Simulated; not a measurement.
# Timings for CH2AlSiSn: HF and r²SCAN

CH2AlSiSn has 6 atoms, and is taken here with a charge of −1 and with spin multiplicity 1. A run at the r²SCAN-D4/def2-SVPD level (116 basis functions) finished in 3.3 s, on 2 threads of an Arm Neoverse V2.

Neighbour distances include: Sn–Si 2.61 Å, Al–Sn 2.56 Å, Si–C 1.77 Å, Al–C 1.93 Å. No bond of normal length joins CHAlSiSn and H, which come within 2.22 Å. Single points, run with an electronic-structure code. Hardware for each run: 2 threads of an Arm Neoverse V2.
- r²SCAN-D4 (def2-SVPD, 116 functions; no search from other starts; core potential): 3.3 s; energy −785.29112 hartree, HOMO–LUMO gap 2.25 eV
- HF (STO-3G, 52 functions): 0.78 s; energy −6526.09167 hartree

No ratio is drawn from the two times, since the runs differ in settings.

The r²SCAN-D4/def2-SVPD run was launched with `dft run input.yaml --threads 2 --pin off --max-ram 4350MiB --events-out events.jsonl --progress --plain --runs-dir runs`.

Times are wall-clock times, each measured once on a host shared with other jobs, which makes it rough. The times of the program are those of a development build of December 2026. Unless noted, its times include a search for a lower state from other starts. Results belong to these settings; their convergence is not shown here.
